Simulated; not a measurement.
# How long does r²SCAN take for CH4BFIn?

CH4BFIn (SMILES C[BH][In+][F]) has 8 atoms, and is taken here with a charge of +1 and with spin multiplicity 1. A run at the r²SCAN-D4/def2-SVP level (88 basis functions) took 1.1 s, on 1 thread of an Intel Xeon 6975P-C (Granite Rapids).

Neighbour distances include: In–F 1.97 Å, In–B 2.64 Å, B–C 1.48 Å, C–H 1.10 Å. Single points, run with an electronic-structure code. Hardware for each run: 1 thread of an Intel Xeon 6975P-C (Granite Rapids).

| Method | Basis | Energy (hartree) | HOMO–LUMO gap (eV) | Wall time | Notes |
| --- | --- | --- | --- | --- | --- |
| r²SCAN-D4 | def2-SVP (88 functions) | −354.92171 | 4.19 | 1.1 s | no search from other starts; core potential |
| HF | STO-3G (46 functions) | −5844.82772 | – | 0.40 s |  |

No ratio is drawn from the two times, since the runs differ in settings.

The r²SCAN-D4/def2-SVP run was launched with `dft run input.yaml --threads 1 --pin off --max-ram 2610MiB --events-out events.jsonl --progress --plain --runs-dir runs`.

Each time is the wall time of a single run on a shared host, where other jobs can slow it. The times of the program are those of a development build of December 2026. Unless noted, its times include a search for a lower state from other starts. The results hold for the settings shown, and need not be converged.
